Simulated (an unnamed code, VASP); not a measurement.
# How long does HSE06 take for BP?

The system is a periodic cell of composition BP. A run at the HSE06 level (54 atoms, 1×1×1 shifted k mesh) needed 80 min in VASP, with 1 MPI rank on an Intel Xeon Platinum 8259CL (Cascade Lake).

Cell: 54 atoms, space group F-43m, edges of 9.648 Å, angles of 60°, 11.76 Å³ per atom. Single points with forces and stress, run with the unnamed code. Settings: no spin polarisation. Hardware for each run: 8 threads of an Arm Neoverse V2.
- PBE (plane waves to 420 eV with PAW (an earlier set); 2×2×2 shifted mesh): gap 1.75 eV, pressure 0.0 GPa, largest force 0.014 eV/Å
- r²SCAN (plane waves to 500 eV with PAW (an earlier set); 1×1×1 shifted mesh): gap 2.04 eV, pressure 0.4 GPa, largest force 0.140 eV/Å

The cell is the same as above. Single point, run with VASP 6.6.1. Settings: plane waves to 420 eV with PAW (B, P); a 1×1×1 shifted k mesh; no spin polarisation. HSE06 (PRECFOCK = Fast) took 80 min with 1 MPI rank on an Intel Xeon Platinum 8259CL (Cascade Lake). Result: gap 2.64 eV, pressure −1.5 GPa.

The time of HSE06 includes a first step with PBE, which took 3.2 min.

Each step of the HSE06 run was launched with `mpirun -np 1 vasp_std > vasp.out`.

Each time is the wall time of a single run on a shared host, where other jobs can slow it. Gaps are read on the k mesh, which can miss the band edges. The 1×1×1 mesh is coarse, and a denser one would cost more. Results belong to these settings; their convergence is not shown here.
